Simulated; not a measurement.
# The cost of calculations on B2Sn2SiN2

The system is a crystal of composition B2Sn2SiN2. A run at the r²SCAN level (7 atoms, 10×10×6 k mesh) needed 3.0 min, on 1 thread of an Intel Xeon at 2.5 GHz (Skylake/Cascade Lake).

Starting cell: 7 atoms, space group C2/m, edges of 6.328, 6.328 and 6.065 Å, angles of 100.6°, 100.6° and 33.6°, 18.83 Å³ per atom. Relaxation of cell and atoms, run with an electronic-structure code. Further output: fields on a grid. Settings: plane waves to 420 eV with PAW; a 10×10×6 k mesh; no spin polarisation. PBE took 23 min on 1 thread of an Intel Xeon at 2.5 GHz (Skylake/Cascade Lake). Result: relaxed volume 19.20 Å³/atom, no gap.

Another cell: 7 atoms, space group C2/m, edges of 6.298, 6.298 and 6.716 Å, angles of 105.2°, 105.2° and 31.6°, 19.20 Å³ per atom. Single point with forces and stress, computed with an electronic-structure code. Settings: plane waves to 500 eV with PAW; a 10×10×6 k mesh; no spin polarisation. r²SCAN took 3.0 min on 1 thread of an Intel Xeon at 2.5 GHz (Skylake/Cascade Lake). Result: no gap, pressure −2.1 GPa, largest force 0.405 eV/Å.

The r²SCAN run was launched with `dft run input.yaml --threads 1 --pin off --max-ram 2560MiB --backend cpu --events-out ev --progress --plain --runs-dir out`.

Each time is the wall time of a single run on a host shared with other jobs, which makes it rough. The times of the program are those of a development build of December 2026. Results belong to these settings; their convergence is not shown here.
